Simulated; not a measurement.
# Timings for AlBSiH3OF: HF and r²SCAN

AlBSiH3OF has 8 atoms, and is taken here as neutral and with spin multiplicity 1. A run at the r²SCAN-D4/def2-SVP level (93 basis functions) needed 3.3 s, on 1 thread of an Arm Neoverse V1. Every run below took under ten seconds.

Neighbour distances include: Al–Si 2.47 Å, Al–F 1.65 Å, Al–O 1.77 Å, B–Si 1.98 Å. Single points, computed with an electronic-structure code. Each one ran with 1 thread of an Arm Neoverse V1.

| Method | Basis | Energy (hartree) | HOMO–LUMO gap (eV) | Wall time | Notes |
| --- | --- | --- | --- | --- | --- |
| r²SCAN-D4 | def2-SVP (93 functions) | −733.24440 | 1.91 | 3.3 s | no search from other starts |
| HF | STO-3G (36 functions) | −722.65998 | – | 0.24 s |  |

No ratio is drawn from the two times, since the runs differ in settings.

The r²SCAN-D4/def2-SVP run was launched with `dft run input.yaml --threads 1 --pin off --max-ram 2610MiB --events-out events.jsonl --progress --plain --runs-dir runs`.

Times are wall-clock times, each measured once on a shared host, where other jobs can slow it. The times of the program are those of a development build of December 2026. Unless noted, its times include a search for a lower state from other starts. The results hold for the settings shown, and need not be converged.
